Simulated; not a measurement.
# What HF and r²SCAN cost for CH5FOSi

CH5FOSi (SMILES [OH2+]C[SiH]F) has 9 atoms, and is taken here with a charge of +1 and with spin multiplicity 2. A run at the r²SCAN-D4/def2-SVP level (85 basis functions) took 5.1 s, on 2 threads of an Intel Xeon at 2.5 GHz (Skylake/Cascade Lake). Every run below took under ten seconds.

Neighbour distances include: Si–F 1.64 Å, Si–C 1.96 Å, C–O 1.49 Å, Si–H 1.44 Å. Single points, run with an electronic-structure code. Settings: unrestricted. Each one ran with 2 threads of an Intel Xeon at 2.5 GHz (Skylake/Cascade Lake).
- r²SCAN-D4 (def2-SVP, 85 functions; no search from other starts): 5.1 s; energy −504.97220 hartree
- HF (STO-3G, 29 functions): 0.89 s; energy −497.57091 hartree

No ratio is drawn from the two times, since the runs differ in settings.

The r²SCAN-D4/def2-SVP run was launched with `dft run input.yaml --threads 2 --pin off --max-ram 4350MiB --events-out events.jsonl --progress --plain --runs-dir runs`.

Each time is the wall time of a single run on a shared host, where other jobs can slow it. The program was a development build of December 2026, and later builds may differ in speed. Unless noted, its times include a search for a lower state from other starts. The results hold for the settings shown, and need not be converged.
